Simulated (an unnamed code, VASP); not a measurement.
# K3LuF6: results and run times by method

The system is a crystal of composition K3LuF6. A relaxation of cell and atoms at the r²SCAN+rVV10 level (10 atoms, 4×4×4 k mesh) needed 2.9 min in the unnamed code, on 4 threads of an Arm Neoverse V1.

Starting cell: 10 atoms, space group C2, edges of 6.398, 6.398 and 6.468 Å, angles of 100.4°, 100.4° and 117.5°, 22.02 Å³ per atom. Relaxation of cell and atoms, computed with the unnamed code. Settings: plane waves to 500 eV with PAW; a 4×4×4 k mesh; no spin polarisation. r²SCAN+rVV10 took 2.9 min on 4 threads of an Arm Neoverse V1. Result: relaxed volume 20.94 Å³/atom, gap 5.96 eV.

The cell is the same as at the start above. Single point with forces and stress, computed with VASP 6.6.1. Settings: plane waves to 600 eV with PAW (F, K_sv, Lu); a 4×4×4 k mesh; no spin polarisation; PBEsol. Result: gap 5.41 eV, pressure 0.2 GPa, largest force 0.087 eV/Å.

The r²SCAN+rVV10 run was launched with `dft run input.yaml --threads 4 --pin off --max-ram 4608MiB --backend cpu --events-out ev --progress --plain --runs-dir out`.

Times are wall-clock times, each measured once on a host shared with other jobs, which makes it rough. The times of the unnamed code are those of a development build of December 2026. Gaps are read on the k mesh, which can miss the band edges. The results hold for the settings shown, and need not be converged.
